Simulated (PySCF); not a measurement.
# C14H15OP at 2 levels of theory: results, times and hardware

C14H15OP (SMILES Cc1ccc([PH](=O)c2ccc(C)cc2)cc1) has 31 atoms, and is taken here as neutral and with spin multiplicity 1. An NMR calculation at the PBE0/pcSseg-2 level (793 basis functions) took 2.8 min in PySCF, on 2 threads of an Arm Neoverse V1. Every run below took under five minutes.

Neighbour distances include: P–O 1.50 Å, C–P 1.81 to 1.82 Å, C–C 1.39 to 1.50 Å, P–H 1.43 Å. NMR calculations, run with PySCF 2.14.0 (with in-house routines). Settings: pcSseg-2 (793 functions); density fitting. Hardware for each run: 2 threads of an Arm Neoverse V1.
- KT3: 90 s; mean C shielding 66.5 ppm, mean H shielding 25.86 ppm, HOMO–LUMO gap 4.31 eV
- PBE0: 2.8 min; mean C shielding 59.0 ppm, mean H shielding 25.59 ppm, HOMO–LUMO gap 6.08 eV

No ratio is drawn from the two times, since the runs differ in settings.

Each time is the wall time of a single run on a shared host, where other jobs can slow it. The results hold for the settings shown, and need not be converged.
